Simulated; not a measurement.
# How long does HSE06 take for Ge3Si?

The system is a periodic cell of composition Ge3Si. A run at the HSE06 level (64 atoms, 1×1×1 k mesh) needed 40 s, on one NVIDIA GB300 GPU and 8 threads of an Arm Neoverse V2.

Cell: 64 atoms, space group P1, edges of 11.218 Å, angles of 90°, 22.06 Å³ per atom. Single point with forces, populations and analysis of states, run with an electronic-structure code. Settings: plane waves to 420 eV with PAW; a 1×1×1 k mesh; no spin polarisation. HSE06 took 40 s on one NVIDIA GB300 GPU and 8 threads of an Arm Neoverse V2. Result: gap 1.03 eV, largest force 0.034 eV/Å.

Starting cell: 64 atoms, space group P1, edges of 11.230 Å, angles of 90°, 22.13 Å³ per atom. Relaxation of the atoms and part of the cell, run with an electronic-structure code. Further output: populations. Settings: plane waves to 420 eV with PAW; a 1×1×1 shifted k mesh; no spin polarisation. PBEsol took 5.9 s on one NVIDIA GB300 GPU and 8 threads of an Arm Neoverse V2. Result: relaxed volume 22.06 Å³/atom, gap 1.43 eV.

The HSE06 run was launched with `dft run in.yaml --threads 8 --pin off --max-ram 118750MiB --runs-dir r --events-out ev --progress --plain --backend cuda --devices 0,`.

Times are wall-clock times, each measured once on a host shared with other jobs, which makes it rough. Other jobs may have used the GPU too. The times of the program are those of a development build of December 2026. Gaps are read on the k mesh, which can miss the band edges. The results hold for the settings shown, and need not be converged.
